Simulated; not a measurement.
# C3H7Al at 11 levels of theory: results, times and hardware

C3H7Al (SMILES CC=[CH][AlH2]) has 11 atoms, and is taken here as neutral and with spin multiplicity 1. A run at the CCSD(T)/def2-TZVPP level (233 basis functions) took 5.4 min, on 2 threads of an Arm Neoverse V2. Every run below took under ten minutes.

Neighbour distances: Al–C 1.93 Å, C–C 1.34 to 1.49 Å, Al–H 1.59 Å, C–H 1.09 to 1.10 Å. Single points, run with an electronic-structure code. Each one ran with 2 threads of an Arm Neoverse V2.

| Method | Basis | Energy (hartree) | Correlation energy (hartree) | HOMO–LUMO gap (eV) | Dipole (D) | Wall time | Notes |
| --- | --- | --- | --- | --- | --- | --- | --- |
| BLYP-D4 | def2-TZVPP (233 functions) | −360.92706 | – | 4.27 | – | 2.6 s |  |
| revPBE-D4 | def2-TZVPP (233 functions) | −360.90614 | – | 4.36 | – | 2.4 s |  |
| B97M-V | def2-TZVPP (233 functions) | −360.92685 | – | 4.65 | – | 12 s |  |
| r²SCAN-D4 | def2-TZVPP (233 functions) | −360.86931 | – | 4.78 | 1.67 | 5.5 s | also forces |
| CAM-B3LYP-D4 | def2-TZVPP (233 functions) | −360.91386 | – | 8.41 | – | 3.5 s |  |
| HSE06-D4 | def2-TZVPP (233 functions) | −360.69782 | – | 5.42 | – | 3.4 s |  |
| PBE0-D4 | def2-TZVPP (233 functions) | −360.71198 | – | 6.18 | – | 2.9 s |  |
| PBE-QIDH | def2-TZVPP (233 functions) | −360.59993 | – | – | – | 6.0 s | 8 frozen orbitals |
| MP2 | def2-QZVPP (451 functions) | −360.24918 | −0.61842 | – | – | 22 s | 8 frozen orbitals |
| RPA@PBE | def2-TZVPP (233 functions) | −360.59476 | −1.01900 | – | – | 5.5 s | 8 frozen orbitals |
| CCSD(T) | def2-TZVPP (233 functions) | −360.27065 | −0.65249 | – | – | 5.4 min | 8 frozen orbitals |

At the same numerical settings on the same kind of machine, PBE-QIDH/def2-TZVPP took about 2.3 times as long as BLYP-D4/def2-TZVPP, RPA@PBE/def2-TZVPP about 2.1 times and CCSD(T)/def2-TZVPP about 120 times. No ratio to BLYP-D4/def2-TZVPP is drawn for r²SCAN-D4/def2-TZVPP or MP2/def2-QZVPP, since the runs differ in settings.

The CCSD(T)/def2-TZVPP run was launched with `dft run in.yaml --threads 2 --pin off --events-out ev --progress --plain --max-ram 4352MiB`.

Each time is the wall time of a single run on a shared host, where other jobs can slow it. The program was a development build of December 2026, and later builds may differ in speed. Unless noted, its times include a search for a lower state from other starts. The results hold for the settings shown, and need not be converged.
